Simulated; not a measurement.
# Zn6Se4Cl4 at 2 levels of theory: results, times and hardware

Zn6Se4Cl4 has 14 atoms, and is taken here with a charge of +1 and with spin multiplicity 2. A run at the PBE0-D4/def2-TZVP level (628 basis functions) took 14 s, on one NVIDIA H100 GPU and 2 threads of an AMD EPYC 7R13 (Zen 3), building on an earlier run. Every run below took under a minute.

Neighbour distances: Zn–Se 2.37 to 2.52 Å, Zn–Zn 2.73 Å, Zn–Cl 2.18 to 2.42 Å. Single points, run with an electronic-structure code. Settings: def2-TZVP (628 functions); unrestricted; no search from other starts; density fitting; started from an earlier run. Hardware for each run: one NVIDIA H100 GPU and 2 threads of an AMD EPYC 7R13 (Zen 3).

| Method | Energy (hartree) | Wall time |
| --- | --- | --- |
| PBE-D4 | −22120.06058 | 9.0 s |
| PBE0-D4 | −22120.61490 | 14 s |

No cost ratio is given, because of a start from an earlier run.

The PBE0-D4 run was launched with `dft run in.yaml --threads 2 --pin off --events-out ev --progress --plain --max-ram 22528MiB --backend cuda --devices 0, --max-vram 18GiB`.

Times are wall-clock times, each measured once on a host shared with other jobs, which makes it rough. Other jobs may have used the GPU too. The program was a development build of December 2026, and later builds may differ in speed. Results belong to these settings; their convergence is not shown here.
